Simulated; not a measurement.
# How long does r²SCAN take for LiBSiH2I?

LiBSiH2I (SMILES [Li][SiH+]BI) has 6 atoms, and is taken here with a charge of +1 and with spin multiplicity 1. A run at the r²SCAN-D4/def2-SVP level (77 basis functions) finished in 5.7 s, on 1 thread of an Intel Xeon at 2.5 GHz (Skylake/Cascade Lake). Every run below took under ten seconds.

Neighbour distances include: B–I 2.10 Å, B–Si 1.97 Å, Li–Si 2.64 Å, Si–H 1.49 Å. Single points, computed with an electronic-structure code. Hardware for each run: 1 thread of an Intel Xeon at 2.5 GHz (Skylake/Cascade Lake).

| Method | Basis | Energy (hartree) | Wall time | Notes |
| --- | --- | --- | --- | --- |
| r²SCAN-D4 | def2-SVP (77 functions) | −620.45732 | 5.7 s | no search from other starts; core potential |
| HF | STO-3G (48 functions) | −7169.03013 | 1.8 s |  |

No ratio is drawn from the two times, since the runs differ in settings.

The r²SCAN-D4/def2-SVP run was launched with `dft run input.yaml --threads 1 --pin off --max-ram 2610MiB --events-out events.jsonl --progress --plain --runs-dir runs`.

Each time is the wall time of a single run on a host shared with other jobs, which makes it rough. The program was a development build of December 2026, and later builds may differ in speed. Unless noted, its times include a search for a lower state from other starts. Results belong to these settings; their convergence is not shown here.
